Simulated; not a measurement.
# SnH4O2Cl2 at 2 levels of theory: results, times and hardware

SnH4O2Cl2 has 9 atoms, and is taken here as neutral and with spin multiplicity 1. A geometry optimisation at the B3LYP-D4/def2-SVP level (110 basis functions) needed 31 s, on 4 threads of an Arm Neoverse V2. Every run below took under five minutes.

Neighbour distances at the start: Sn–Cl 2.34 to 2.36 Å, Sn–O 1.97 Å, O–H 0.97 Å, H–H 0.72 Å. No bond of normal length joins SnH2O2Cl2 and H2, which come within 2.21 Å. Geometry optimisation, computed with an electronic-structure code. Settings: def2-SVP (110 functions); core potential. B3LYP-D4 took 31 s on 4 threads of an Arm Neoverse V2. Result: energy −1287.33187 hartree, dipole 1.05 D.

Neighbour distances at the start: Sn–Cl 2.38 to 2.40 Å, Sn–O 1.99 to 2.00 Å, O–H 0.98 Å, H–H 0.72 Å. No bond of normal length joins SnH2O2Cl2 and H2, which come within 2.40 Å. Geometry optimisation, computed with an electronic-structure code. Settings: def2-SVP (110 functions); core potential. BLYP-D4 took 68 s on 2 threads of an Arm Neoverse V1. Result: energy −1287.14202 hartree, dipole 0.76 D.

The B3LYP-D4 run was launched with `dft run input.yaml --threads 4 --pin off --max-ram 5120MiB --backend cpu --events-out ev --progress --plain --runs-dir out`.

Each time is the wall time of a single run on a host shared with other jobs, which makes it rough. The times of the program are those of a development build of December 2026. Unless noted, its times include a search for a lower state from other starts. The results hold for the settings shown, and need not be converged.
